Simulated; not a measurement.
What PBE and PBE0 cost for C6H3F2

C6H3F2 has 11 atoms, and is taken here as neutral and with spin multiplicity 2. A run at the PBE0-D4/def2-SVPD level (190 basis functions) took 2.7 s, on 8 threads of an AMD EPYC 9R14 (Zen 4).

Neighbour distances: C–F 1.33 Å, C–C 1.37 to 1.39 Å, C–H 1.08 Å. Single points, computed with an electronic-structure code. Settings: unrestricted. Each one ran with 8 threads of an AMD EPYC 9R14 (Zen 4).

Method     Basis                      Energy (hartree)  Wall time  Notes
LDA        def2-TZVPPD                −426.83706        3.9 s
PBE-D4     def2-TZVPPD                −429.73897        5.3 s
r²SCAN-D4  def2-TZVPPD                −429.99963        8.1 s
B3LYP-D4   def2-TZVPPD                −430.22351        7.2 s
PBE0-D4    def2-SVPD (190 functions)  −429.28316        2.7 s
ωB97M-V    def2-TZVPPD                −430.07294        36 s
B2PLYP     def2-TZVPPD                −429.89848        21 s       8 frozen orbitals

No ratio to PBE-D4/def2-TZVPPD is drawn for the higher levels, because of different settings or searches for a lower state.

The PBE0-D4/def2-SVPD run was launched with:
    dft run input.yaml --threads 8 --pin off --max-ram 22528MiB --backend cpu --events-out ev --progress --plain --runs-dir out

Times are wall-clock times, each measured once on a shared host, where other jobs can slow it. The times of the program are those of a development build of December 2026. Unless noted, its times include a search for a lower state from other starts. Results belong to these settings; their convergence is not shown here.
